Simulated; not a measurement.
# CrNH2O2 at 6 levels of theory: results, times and hardware

CrNH2O2 has 6 atoms, and is taken here as neutral and with spin multiplicity 2. A run at the B2PLYP/def2-TZVP level (150 basis functions) needed 4.7 s, on one NVIDIA H100 GPU and 1 thread of an AMD EPYC 7R13 (Zen 3). Every run below took under a minute.

Neighbour distances: Cr–O 1.55 Å, Cr–N 1.79 Å, N–H 1.02 Å. Single points, run with an electronic-structure code. Settings: unrestricted.

| Method | Basis | Energy (hartree) | Wall time | Hardware | Notes |
| --- | --- | --- | --- | --- | --- |
| PBE | def2-TZVP (150 functions) | −1250.61219 | 2.5 s | 1 × NVIDIA H100 + 1 thread, AMD EPYC 7R13 (Zen 3) |  |
| r²SCAN | def2-TZVP (150 functions) | −1250.90765 | 2.1 s | 1 × NVIDIA H100 + 1 thread, AMD EPYC 7R13 (Zen 3) |  |
| B3LYP | def2-TZVP (150 functions) | −1251.02206 | 2.6 s | 1 × NVIDIA H100 + 1 thread, AMD EPYC 7R13 (Zen 3) |  |
| PBE0 | def2-TZVP (150 functions) | −1250.54575 | 2.1 s | 1 × NVIDIA H100 + 1 thread, AMD EPYC 7R13 (Zen 3) |  |
| ωB97M-V | def2-TZVP (150 functions) | −1250.84056 | 6.0 s | 1 × NVIDIA H100 + 1 thread, AMD EPYC 7R13 (Zen 3) |  |
| B2PLYP | def2-SVP (83 functions) | −1250.13690 | 14 s | 1 thread, AMD EPYC 7R13 (Zen 3) | 12 frozen orbitals |
| B2PLYP | def2-TZVP (150 functions) | −1250.61013 | 4.7 s | 1 × NVIDIA H100 + 1 thread, AMD EPYC 7R13 (Zen 3) | 12 frozen orbitals |

No ratio to PBE/def2-TZVP is drawn for the higher levels, because of different hardware or settings or searches for a lower state. ⟨S²⟩ of the unrestricted determinant reaches 1.23, against 0.75 for a pure spin state.

The B2PLYP/def2-TZVP run was launched with `dft run in.yaml --threads 1 --pin off --events-out ev --progress --plain --max-ram 16896MiB --backend cuda --devices 0, --max-vram 18GiB`.

Times are wall-clock times, each measured once on a shared host, where other jobs can slow it. Other jobs may have used the GPU too. The times of the program are those of a development build of December 2026. Unless noted, its times include a search for a lower state from other starts. The results hold for the settings shown, and need not be converged.
